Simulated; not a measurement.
# The cost of calculations on Au3Ag

Au3Ag has 4 atoms, and is taken here with a charge of +1 and with spin multiplicity 2. A run at the RPA@PBE/def2-TZVP level (160 basis functions) needed 13 s, on 4 threads of an Arm Neoverse V1, building on an earlier run. Every run below took under a minute.

Neighbour distances: Au–Au 2.68 to 2.73 Å, Au–Ag 2.76 Å. Single points, computed with an electronic-structure code. Settings: def2-TZVP (160 functions); unrestricted; no search from other starts; core potential; started from an earlier run. Each one ran with 4 threads of an Arm Neoverse V1.

| Method | Energy (hartree) | Correlation energy (hartree) | Wall time | Notes |
| --- | --- | --- | --- | --- |
| BLYP-D4 | −553.94907 | – | 6.0 s |  |
| PBE-D4 | −554.15529 | – | 6.0 s | also forces |
| B97M-V | −553.96853 | – | 19 s |  |
| r²SCAN-D4 | −554.23396 | – | 11 s |  |
| B3LYP-D4 | −554.21854 | – | 8.0 s |  |
| PBE0-D4 | −553.99382 | – | 8.5 s |  |
| ωB97M-V | −553.67725 | – | 26 s |  |
| PBE-QIDH | −553.29255 | – | 12 s | no frozen orbitals |
| MP2 | −552.06449 | −1.72553 | 6.5 s | no frozen orbitals |
| RPA@PBE | −552.43903 | −2.19986 | 13 s | no frozen orbitals |

No ratio to PBE-D4 is drawn for the higher levels, since the runs differ in settings.

The RPA@PBE run was launched with `dft run in.yaml --threads 4 --pin off --events-out ev --progress --plain --max-ram 3916MiB`.

Times are wall-clock times, each measured once on a host shared with other jobs, which makes it rough. The program was a development build of December 2026, and later builds may differ in speed. The results hold for the settings shown, and need not be converged.
